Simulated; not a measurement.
# Timings for BeSnSiH6S: HF and r²SCAN

BeSnSiH6S has 10 atoms, and is taken here as neutral and with spin multiplicity 1. A run at the r²SCAN-D4/def2-SVP level (101 basis functions) took 2.6 s, on 2 threads of an Arm Neoverse V1. Every run below took under ten seconds.

Neighbour distances include: Sn–S 2.39 Å, Be–Sn 2.61 Å, Si–S 2.17 Å, Si–H 1.45 to 1.46 Å. Single points, computed with an electronic-structure code. Each run used 2 threads of an Arm Neoverse V1.
- r²SCAN-D4 (def2-SVP, 101 functions; no search from other starts; core potential): 2.6 s; energy −920.12702 hartree
- HF (STO-3G, 56 functions): 0.56 s; energy −6659.99239 hartree

No ratio is drawn from the two times, since the runs differ in settings.

The r²SCAN-D4/def2-SVP run was launched with `dft run input.yaml --threads 2 --pin off --max-ram 4350MiB --events-out events.jsonl --progress --plain --runs-dir runs`.

Each time is the wall time of a single run on a shared host, where other jobs can slow it. The times of the program are those of a development build of December 2026. Unless noted, its times include a search for a lower state from other starts. Results belong to these settings; their convergence is not shown here.
